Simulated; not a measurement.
# ZnBSnSiH3: results and run times by method

ZnBSnSiH3 has 7 atoms, and is taken here as neutral and with spin multiplicity 1. A run at the CCSD(T)/def2-SVP level (104 basis functions) took 19 s, on 2 threads of an Arm Neoverse V2.

Neighbour distances include: Zn–Sn 2.56 Å, Sn–Si 2.59 Å, Zn–Si 2.50 Å, Zn–B 2.29 Å. Single points, computed with an electronic-structure code. Settings: core potential. Hardware for each run: 2 threads of an Arm Neoverse V2.

| Method | Basis | Energy (hartree) | Correlation energy (hartree) | HOMO–LUMO gap (eV) | Dipole (D) | Wall time | Notes |
| --- | --- | --- | --- | --- | --- | --- | --- |
| PBE0 | def2-TZVPD (214 functions) | −2309.42463 | – | 3.20 | 1.43 | 14 s | also forces |
| MP2 | def2-TZVPP (229 functions) | −2307.85373 | −1.38638 | – | – | 11 s | 15 frozen orbitals |
| CCSD(T) | def2-SVP (104 functions) | −2306.79223 | −0.70411 | – | – | 19 s | 15 frozen orbitals |

No ratio to PBE0/def2-TZVPD is drawn for MP2/def2-TZVPP or CCSD(T)/def2-SVP, since the runs differ in settings.

The CCSD(T)/def2-SVP run was launched with `dft run input.yaml --threads 2 --pin off --max-ram 4350MiB --events-out events.jsonl --progress --plain --runs-dir runs`.

Each time is the wall time of a single run on a shared host, where other jobs can slow it. The times of the program are those of a development build of December 2026. Unless noted, its times include a search for a lower state from other starts. The results hold for the settings shown, and need not be converged.
